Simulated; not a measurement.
# How long does CCSD(T) take for C6H4O2Se?

C6H4O2Se (SMILES O=Cc1cccc(=O)[se]1) has 13 atoms, and is taken here as neutral and with spin multiplicity 1. A run at the CCSD(T)/def2-SVP level (164 basis functions) took 1.7 min, on 4 threads of an Arm Neoverse V1. Every run below took under five minutes.

Neighbour distances: C–Se 1.86 to 1.95 Å, C–O 1.20 Å, C–C 1.36 to 1.48 Å, C–H 1.09 to 1.12 Å. Single points, run with an electronic-structure code. Each one ran with 4 threads of an Arm Neoverse V1.

| Method | Basis | Energy (hartree) | Correlation energy (hartree) | HOMO–LUMO gap (eV) | Dipole (D) | Wall time | Notes |
| --- | --- | --- | --- | --- | --- | --- | --- |
| PBE0 | def2-SVPD (239 functions) | −2781.75482 | – | 3.96 | 5.07 | 11 s | also forces |
| MP2 | def2-TZVPP (352 functions) | −2780.87212 | −1.66076 | – | – | 20 s | 17 frozen orbitals |
| CCSD(T) | def2-SVP (164 functions) | −2779.92607 | −1.45184 | – | – | 1.7 min | 17 frozen orbitals |

No ratio to PBE0/def2-SVPD is drawn for MP2/def2-TZVPP or CCSD(T)/def2-SVP, since the runs differ in settings.

Another geometry was used too. Neighbour distances: C–Se 1.87 to 1.98 Å, C–O 1.20 Å, C–C 1.36 to 1.47 Å, C–H 1.08 to 1.11 Å. Single point, computed with an electronic-structure code. Settings: def2-SVP (164 functions); no search from other starts. r²SCAN-D4 took 2.9 s on 4 threads of an Arm Neoverse V1. Result: energy −2782.23583 hartree.

The CCSD(T)/def2-SVP run was launched with `dft run input.yaml --threads 4 --pin off --max-ram 7830MiB --events-out events.jsonl --progress --plain --runs-dir runs`.

Times are wall-clock times, each measured once on a host shared with other jobs, which makes it rough. The program was a development build of December 2026, and later builds may differ in speed. Unless noted, its times include a search for a lower state from other starts. Results belong to these settings; their convergence is not shown here.
